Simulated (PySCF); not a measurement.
# The cost of calculations on C2H4Cl4Si

C2H4Cl4Si (SMILES ClCC[Si](Cl)(Cl)Cl) has 11 atoms, and is taken here as neutral and with spin multiplicity 1. A run at the PBE0/def2-TZVP level (271 basis functions) needed 32 s in PySCF, on 1 thread of an Intel Xeon at 2.7 GHz.

Neighbour distances include: Si–Cl 2.04 to 2.05 Å, C–Cl 1.79 Å, Si–C 1.87 Å, C–C 1.51 Å. Single points, run with PySCF 2.14.0 (with in-house routines). Settings: density fitting. Hardware for each run: 1 thread of an Intel Xeon at 2.7 GHz.

| Method | Basis | Energy (hartree) | HOMO–LUMO gap (eV) | Dipole (D) | Wall time | Notes |
| --- | --- | --- | --- | --- | --- | --- |
| TPSS | 6-31+G* (154 functions) | −2209.09781 | 6.25 | 2.90 | 29 s |  |
| PBE0 | def2-TZVP (271 functions) | −2208.36967 | 8.56 | 3.38 | 32 s | continuum solvent, chloroform |

No cost ratio is given, since the runs differ in settings.

Times are wall-clock times, each measured once on a host shared with other jobs, which makes it rough. The results hold for the settings shown, and need not be converged.
